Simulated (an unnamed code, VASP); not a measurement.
What PBE0 cost for Rb2KVF6

The system is a crystal of composition Rb2KVF6. A run at the PBE0 level (10 atoms, 2×2×2 k mesh) needed 20 min in VASP, with 1 MPI rank on an AMD EPYC 7R13 (Zen 3).

Starting cell: 10 atoms, space group Fm-3m, edges of 6.357 Å, angles of 60°, 18.16 Å³ per atom. Relaxation of cell and atoms, computed with the unnamed code. Further output: DOS, Bader charges, populations and fields on a grid. Settings: plane waves to 500 eV with PAW; a 7×7×7 k mesh; no spin polarisation; started from an earlier run; r²SCAN. Result: relaxed volume 17.29 Å³/atom, no gap.

Another cell: 10 atoms, space group Fm-3m, edges of 6.342 Å, angles of 60°, 18.04 Å³ per atom. Single point with forces and stress, run with VASP 6.6.1. Settings: plane waves to 520 eV with PAW (F, K_sv, Rb_sv, V_sv); a 2×2×2 k mesh; no spin polarisation. PBE0 (PRECFOCK = Fast) took 20 min with 1 MPI rank on an AMD EPYC 7R13 (Zen 3). Result: gap 3.53 eV, pressure −1.7 GPa, largest force 0.582 eV/Å.

The forces show that the atoms are well away from equilibrium. The time of PBE0 includes a first step with PBE, which took 30 s.

Each step of the PBE0 run was launched with:
    mpirun -np 1 vasp_std > vasp.out

Times are wall-clock times, each measured once on a host shared with other jobs, which makes it rough. Gaps are read on the k mesh, which can miss the band edges. Results belong to these settings; their convergence is not shown here.
